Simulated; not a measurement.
# Au3H2 at 6 levels of theory: results, times and hardware

Au3H2 has 5 atoms, and is taken here with a charge of +1 and with spin multiplicity 1. A run at the CCSD(T)/def2-TZVP level (132 basis functions) took 97 s, on 2 threads of an Intel Xeon Platinum 8375C (Ice Lake), building on an earlier run. Every run below took under five minutes.

Neighbour distances: Au–Au 2.58 to 2.68 Å, Au–H 1.80 Å. Single points, computed with an electronic-structure code. Settings: def2-TZVP (132 functions); no search from other starts; core potential; started from an earlier run. Each one ran with 2 threads of an Intel Xeon Platinum 8375C (Ice Lake).

| Method | Energy (hartree) | Correlation energy (hartree) | HOMO–LUMO gap (eV) | Wall time | Notes |
| --- | --- | --- | --- | --- | --- |
| PBE-D4 | −408.30095 | – | 2.42 | 3.9 s | also forces |
| r²SCAN-D4 | −408.35021 | – | 2.80 | 5.5 s |  |
| B3LYP-D4 | −408.33300 | – | 4.10 | 3.4 s |  |
| LC-ωPBE | −408.21977 | – | 9.08 | 3.5 s |  |
| PBE0-D4 | −408.16305 | – | 4.67 | 4.0 s |  |
| CCSD(T) | −406.54964 | −1.21978 | – | 97 s | no frozen orbitals |

No ratio to PBE-D4 is drawn for the higher levels, since the runs differ in settings.

The CCSD(T) run was launched with `dft run in.yaml --threads 2 --pin off --events-out ev --progress --plain --max-ram 4352MiB`.

Times are wall-clock times, each measured once on a shared host, where other jobs can slow it. The times of the program are those of a development build of December 2026. Results belong to these settings; their convergence is not shown here.
